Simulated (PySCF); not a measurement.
Timings for C2H5BF2O: PBE, B3LYP and more

C2H5BF2O (SMILES CB(F)OCF) has 11 atoms, and is taken here as neutral and with spin multiplicity 1. An NMR calculation at the B3LYP/pcSseg-2 level (286 basis functions) finished in 32 s in PySCF, on 1 thread of an Arm Neoverse V1. Every run below took under a minute.

Neighbour distances include: C–F 1.36 Å, B–F 1.34 Å, C–O 1.38 Å, B–O 1.36 Å. NMR calculations, run with PySCF 2.14.0 (with in-house routines). Settings: pcSseg-2 (286 functions); density fitting. Each run used 1 thread of an Arm Neoverse V1.

Method  Mean C shielding (ppm)  Mean H shielding (ppm)  HOMO–LUMO gap (eV)  Wall time
B97-D   130.4                   28.89                   7.46                45 s
PBE     130.0                   28.66                   7.20                45 s
B3LYP   130.7                   28.91                   9.42                32 s
PBE0    136.0                   28.80                   9.93                29 s
WP04    122.3                   29.16                   9.22                30 s

On like hardware and at like settings, B3LYP took about 0.72 times as long as PBE. A ratio under one can come from fewer iterations or a quieter host. No ratio to PBE is drawn for PBE0 or WP04, because of possibly different loads on the hosts.

Each time is the wall time of a single run on a host shared with other jobs, which makes it rough. Results belong to these settings; their convergence is not shown here.
